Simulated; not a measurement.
# Timings for C3H11PSi2: r²SCAN, CCSD(T) and more

C3H11PSi2 (SMILES C[SiH]1CC[SiH2]P1) has 17 atoms, and is taken here as neutral and with spin multiplicity 1. A run at the CCSD(T)/def2-SVP level (151 basis functions) finished in 27 s, on 4 threads of an Arm Neoverse V1.

Neighbour distances include: Si–P 2.29 to 2.31 Å, Si–C 1.89 to 1.91 Å, C–C 1.54 Å, P–H 1.43 Å. Single points, run with an electronic-structure code. Each run used 4 threads of an Arm Neoverse V1.

| Method | Basis | Energy (hartree) | Correlation energy (hartree) | Wall time | Notes |
| --- | --- | --- | --- | --- | --- |
| MP2 | def2-TZVPP (373 functions) | −1039.64998 | −0.92580 | 12 s | 18 frozen orbitals |
| CCSD(T) | def2-SVP (151 functions) | −1039.13140 | −0.85917 | 27 s | 18 frozen orbitals |

No ratio is drawn from the two times, since the runs differ in settings.

Another geometry was used too. Neighbour distances include: Si–P 2.24 to 2.26 Å, Si–C 1.90 to 1.92 Å, C–C 1.53 Å, P–H 1.38 Å. Single point, run with an electronic-structure code. Settings: def2-SVP (151 functions); no search from other starts. r²SCAN-D4 took 3.0 s on 4 threads of an Arm Neoverse V1. Result: energy −1040.78781 hartree.

The CCSD(T)/def2-SVP run was launched with `dft run input.yaml --threads 4 --pin off --max-ram 7830MiB --events-out events.jsonl --progress --plain --runs-dir runs`.

Times are wall-clock times, each measured once on a host shared with other jobs, which makes it rough. The program was a development build of December 2026, and later builds may differ in speed. Unless noted, its times include a search for a lower state from other starts. Results belong to these settings; their convergence is not shown here.
